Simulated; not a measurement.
# WHO: results and run times by method

WHO has 3 atoms, and is taken here as neutral and with spin multiplicity 4, which need not be its ground state. A run at the B2PLYP/def2-QZVPP level (168 basis functions) needed 9.5 s, on one NVIDIA H100 GPU and 2 threads of an AMD EPYC 7R13 (Zen 3). Every run below took under five minutes.

Neighbour distances: W–O 1.97 Å, W–H 1.72 Å. Single points, computed with an electronic-structure code. Settings: core potential.

| Method | Basis | Energy (hartree) | Correlation energy (hartree) | Wall time | Hardware | Notes |
| --- | --- | --- | --- | --- | --- | --- |
| BLYP | def2-QZVPP (168 functions) | −142.84733 | – | 6.0 s | 1 × NVIDIA H100 + 2 threads, AMD EPYC 7R13 (Zen 3) | unrestricted |
| PBE | def2-QZVPP (168 functions) | −142.82336 | – | 3.7 s | 1 × NVIDIA H100 + 2 threads, AMD EPYC 7R13 (Zen 3) | unrestricted |
| B97M-V | def2-QZVPP (168 functions) | −142.82658 | – | 6.0 s | 1 × NVIDIA H100 + 2 threads, AMD EPYC 7R13 (Zen 3) | unrestricted |
| r²SCAN | def2-QZVPP (168 functions) | −142.85892 | – | 4.9 s | 1 × NVIDIA H100 + 2 threads, AMD EPYC 7R13 (Zen 3) | unrestricted |
| HF | def2-QZVPP (168 functions) | −141.83556 | – | 38 s | 1 thread, AMD EPYC 7R13 (Zen 3) | unrestricted |
| B3LYP | def2-QZVPP (168 functions) | −142.87635 | – | 4.1 s | 1 × NVIDIA H100 + 2 threads, AMD EPYC 7R13 (Zen 3) | unrestricted |
| PBE0 | def2-QZVPP (168 functions) | −142.75576 | – | 3.5 s | 1 × NVIDIA H100 + 2 threads, AMD EPYC 7R13 (Zen 3) | unrestricted |
| ωB97M-V | def2-QZVPP (168 functions) | −142.72316 | – | 6.5 s | 1 × NVIDIA H100 + 2 threads, AMD EPYC 7R13 (Zen 3) | unrestricted |
| B2PLYP | def2-QZVPP (168 functions) | −142.60638 | – | 9.5 s | 1 × NVIDIA H100 + 2 threads, AMD EPYC 7R13 (Zen 3) | 5 frozen orbitals; unrestricted |
| RPA@PBE | def2-SVP (51 functions) | −142.17035 | −0.55003 | 10 s | 1 thread, Arm Neoverse V1 | 5 frozen orbitals; unrestricted |
| BCCD(T) | def2-SVP (51 functions) | −142.03091 | −0.37923 | 60 s | 1 thread, Arm Neoverse V1 | 5 frozen orbitals; restricted open-shell |
| CCSDT(Q) | def2-SVP (51 functions) | −142.02949 | −0.37781 | 2.2 min | 1 thread, Arm Neoverse V1 | 5 frozen orbitals; restricted open-shell |

No ratio to PBE/def2-QZVPP is drawn for the higher levels, because of different hardware or settings or searches for a lower state. ⟨S²⟩ of the unrestricted determinant reaches 4.64, against 3.75 for a pure spin state. The T1 diagnostic reaches 0.079, so coupled cluster is less dependable here than usual.

The B2PLYP/def2-QZVPP run was launched with `dft run in.yaml --threads 2 --pin off --events-out ev --progress --plain --max-ram 24576MiB --backend cuda --devices 0, --max-vram 18GiB`.

Times are wall-clock times, each measured once on a host shared with other jobs, which makes it rough. Other jobs may have used the GPU too. The program was a development build of December 2026, and later builds may differ in speed. Unless noted, its times include a search for a lower state from other starts. Results belong to these settings; their convergence is not shown here.
